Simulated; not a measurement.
# Timings for CHBCu: r²SCAN and CCSD(T)

CHBCu (SMILES [B+]1[CH+][Cu-]1) has 4 atoms, and is taken here with a charge of +1 and with spin multiplicity 3, which need not be its ground state. A run at the CCSD(T)/def2-TZVPP level (140 basis functions) finished in 46 s, on 2 threads of an Intel Xeon 6975P-C (Granite Rapids). Every run below took under a minute.

Neighbour distances: Cu–C 1.97 Å, Cu–B 2.18 Å, B–C 1.39 Å, C–H 1.08 Å. Single point, run with an electronic-structure code. Settings: def2-TZVPP (140 functions); unrestricted. CCSD(T) (7 frozen orbitals) took 46 s on 2 threads of an Intel Xeon 6975P-C (Granite Rapids). Result: energy −1702.68014 hartree, correlation energy −0.97591 hartree.

Another geometry was used too. Neighbour distances: Cu–C 2.03 Å, Cu–B 2.04 Å, B–C 1.33 Å, C–H 1.07 Å. Single point, computed with an electronic-structure code. Settings: def2-SVP (64 functions); unrestricted; no search from other starts. r²SCAN-D4 took 1.1 s on 2 threads of an Intel Xeon 6975P-C (Granite Rapids). Result: energy −1703.29552 hartree.

The CCSD(T)/def2-TZVPP run was launched with `dft run input.yaml --threads 2 --pin off --max-ram 4350MiB --events-out events.jsonl --progress --plain --runs-dir runs`.

Each time is the wall time of a single run on a shared host, where other jobs can slow it. The program was a development build of December 2026, and later builds may differ in speed. Unless noted, its times include a search for a lower state from other starts. Results belong to these settings; their convergence is not shown here.
